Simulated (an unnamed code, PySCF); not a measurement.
# How long does CCSD(T) take for C3H10BP?

C3H10BP (SMILES CCB(C)P) has 15 atoms, and is taken here as neutral and with spin multiplicity 1. A run at the CCSD(T)/def2-SVP level (124 basis functions) took 19 s in the unnamed code, on 2 threads of an Intel Xeon at 2.7 GHz.

Neighbour distances include: B–P 1.91 Å, C–C 1.52 Å, B–C 1.57 to 1.58 Å, P–H 1.42 Å. NMR calculations, run with PySCF 2.14.0 (with in-house routines). Settings: pcSseg-1 (142 functions); density fitting. Each one ran with 1 thread of an Arm Neoverse V1.

| Method | Mean C shielding (ppm) | Mean H shielding (ppm) | HOMO–LUMO gap (eV) |
| --- | --- | --- | --- |
| OPBE | 165.9 | 29.63 | 4.26 |
| PBE | 160.2 | 29.61 | 4.18 |
| B3LYP | 160.5 | 29.90 | 5.79 |
| BHandHLYP | 166.5 | 30.02 | 8.21 |
| PBE0 | 165.8 | 29.74 | 6.19 |

Another geometry was used too. Neighbour distances include: B–P 1.91 Å, C–C 1.53 Å, B–C 1.57 to 1.58 Å, P–H 1.42 Å. Single points, computed with the unnamed code. Each run used 2 threads of an Intel Xeon at 2.7 GHz.

| Method | Basis | Energy (hartree) | Correlation energy (hartree) | Wall time | Notes |
| --- | --- | --- | --- | --- | --- |
| MP2 | def2-TZVPP (306 functions) | −485.70998 | −0.79142 | 12 s | 9 frozen orbitals |
| CCSD(T) | def2-SVP (124 functions) | −485.38833 | −0.74060 | 19 s | 9 frozen orbitals |

No ratio is drawn from the two times, since the runs differ in settings.

Another geometry was used too. Neighbour distances include: B–P 1.89 Å, C–C 1.53 Å, B–C 1.57 to 1.58 Å, P–H 1.38 Å. Single point, run with the unnamed code. Settings: def2-SVP (124 functions); no search from other starts. r²SCAN-D4 took 1.9 s on 2 threads of an Intel Xeon at 2.7 GHz. Result: energy −486.21109 hartree.

The CCSD(T)/def2-SVP run was launched with `dft run input.yaml --threads 2 --pin off --max-ram 4350MiB --events-out events.jsonl --progress --plain --runs-dir runs`.

Each time is the wall time of a single run on a shared host, where other jobs can slow it. The unnamed code was a development build of December 2026, and later builds may differ in speed. Unless noted, its times include a search for a lower state from other starts. The results hold for the settings shown, and need not be converged.
